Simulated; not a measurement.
How long does r²SCAN take for C3H4N2S?

C3H4N2S (SMILES Cc1cnns1) has 10 atoms, and is taken here as neutral and with spin multiplicity 1. A run at the r²SCAN-D4/def2-SVP level (108 basis functions) took 2.0 s, on 2 threads of an Intel Xeon at 2.7 GHz.

Neighbour distances include: N–S 1.66 Å, C–S 1.72 Å, N–N 1.25 Å, C–N 1.34 Å. Single points, computed with an electronic-structure code. Hardware for each run: 2 threads of an Intel Xeon at 2.7 GHz.

Method     Basis                     Energy (hartree)  Wall time  Notes
r²SCAN-D4  def2-SVP (108 functions)  −623.93305        2.0 s      no search from other starts
HF         STO-3G (38 functions)     −615.15339        0.39 s

No cost ratio is given, since the runs differ in settings.

The r²SCAN-D4/def2-SVP run was launched with:
    dft run input.yaml --threads 2 --pin off --max-ram 4350MiB --events-out events.jsonl --progress --plain --runs-dir runs

Each time is the wall time of a single run on a shared host, where other jobs can slow it. The times of the program are those of a development build of December 2026. Unless noted, its times include a search for a lower state from other starts. Results belong to these settings; their convergence is not shown here.
